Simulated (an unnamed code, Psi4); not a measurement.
What PBE and CCSD(T) cost for C2H2BrF3

C2H2BrF3 has 8 atoms, and is taken here with a charge of +1 and with spin multiplicity 2. A run at the CCSD(T)/cc-pVDZ level (107 basis functions) needed 8.8 min in the unnamed code, on 1 thread of an Arm Neoverse V2.

Neighbour distances: C–Br 1.92 Å, C–F 1.33 to 1.34 Å, C–C 1.51 Å, C–H 1.09 Å. Single points, run with the unnamed code. Settings: cc-pVDZ (107 functions); unrestricted. Each run used 1 thread of an Arm Neoverse V2.

Method   Energy (hartree)  Correlation energy (hartree)  Wall time  Notes
PBE      −2949.93920       –                             55 s
SVWN5    −2944.55396       –                             29 s
r²SCAN   −2950.51795       –                             5.3 min
HF       −2947.25433       –                             20 s
B3LYP    −2950.71458       –                             86 s
HSE06    −2950.01643       –                             65 s
ωB97M-V  −2950.45157       –                             5.1 min
B2PLYP   −2949.96686       –                             61 s       14 frozen orbitals
MP2      −2948.18259       −0.92826                      26 s       14 frozen orbitals
RPA@PBE  −2948.59928       −1.44701                      93 s       14 frozen orbitals
CCSD(T)  −2948.23860       −0.98427                      8.8 min    14 frozen orbitals

No ratio to PBE is drawn for the higher levels, because of different settings or searches for a lower state. MP2 gives 94 % of the correlation energy of CCSD(T).

The geometry is the same as above. Single points with forces, computed with Psi4 1.11. Settings: cc-pVDZ (107 functions); unrestricted. Hardware for each run: 1 thread of an Intel Xeon 6975P-C (Granite Rapids).

Method  Energy (hartree)
revPBE  −2950.35939
TPSS    −2950.64501
HSE06   −2950.04101

On like hardware and at like settings, HSE06 took about as long as TPSS.

The CCSD(T) run was launched with:
    dft run input.yaml --threads 1 --pin off --max-ram 3480MiB --events-out events.jsonl --progress --plain --runs-dir runs

Times are wall-clock times, each measured once on a shared host, where other jobs can slow it. The unnamed code was a development build of December 2026, and later builds may differ in speed. Unless noted, its times include a search for a lower state from other starts. Results belong to these settings; their convergence is not shown here.
